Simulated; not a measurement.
# Timings for CH7FN: PBE, CCSD(T) and more

CH7FN (SMILES CF.[NH4+]) has 10 atoms, and is taken here with a charge of +1 and with spin multiplicity 1. A run at the CCSD(T)/def2-TZVPPD level (233 basis functions) needed 53 s, on 4 threads of an Arm Neoverse V2.

Neighbour distances: C–F 1.42 Å, N–H 1.02 to 1.04 Å, C–H 1.09 Å. No bond of normal length joins NH4 and CH3F, which come within 1.64 Å. Single points, computed with an electronic-structure code. Each one ran with 4 threads of an Arm Neoverse V2.

| Method | Basis | Energy (hartree) | Correlation energy (hartree) | HOMO–LUMO gap (eV) | Wall time | Notes |
| --- | --- | --- | --- | --- | --- | --- |
| BLYP-D4 | def2-TZVPPD (233 functions) | −196.70059 | – | – | 1.2 s |  |
| PBE-D4 | def2-TZVPPD (233 functions) | −196.52554 | – | – | 1.1 s |  |
| B97M-V | def2-TZVPPD (233 functions) | −196.70035 | – | – | 4.4 s |  |
| r²SCAN-D4 | def2-TZVPPD (233 functions) | −196.64830 | – | – | 1.9 s |  |
| HF | STO-3G (22 functions) | −193.06469 | – | – | 0.05 s |  |
| B3LYP-D4 | def2-TZVPPD (233 functions) | −196.76535 | – | – | 1.6 s |  |
| PBE0-D4 | def2-TZVPPD (233 functions) | −196.53964 | – | 9.38 | 1.4 s |  |
| ωB97M-V | def2-TZVPPD (233 functions) | −196.66139 | – | – | 4.3 s |  |
| B2PLYP | def2-TZVPPD (233 functions) | −196.61239 | – | – | 2.7 s | 3 frozen orbitals |
| MP2 | def2-QZVPPD (423 functions) | −196.41591 | −0.71617 | – | 9.5 s | 3 frozen orbitals |
| CCSD(T) | def2-TZVPPD (233 functions) | −196.41043 | −0.71923 | – | 53 s | 3 frozen orbitals |

With matching settings and hardware, ωB97M-V/def2-TZVPPD took about 3.9 times as long as PBE-D4/def2-TZVPPD, B2PLYP/def2-TZVPPD about 2.5 times and CCSD(T)/def2-TZVPPD about 48 times. No ratio to PBE-D4/def2-TZVPPD is drawn for MP2/def2-QZVPPD, since the runs differ in settings.

The CCSD(T)/def2-TZVPPD run was launched with `dft run in.yaml --threads 4 --pin off --events-out ev --progress --plain --max-ram 9574MiB`.

Each time is the wall time of a single run on a shared host, where other jobs can slow it. The times of the program are those of a development build of December 2026. Unless noted, its times include a search for a lower state from other starts. Results belong to these settings; their convergence is not shown here.
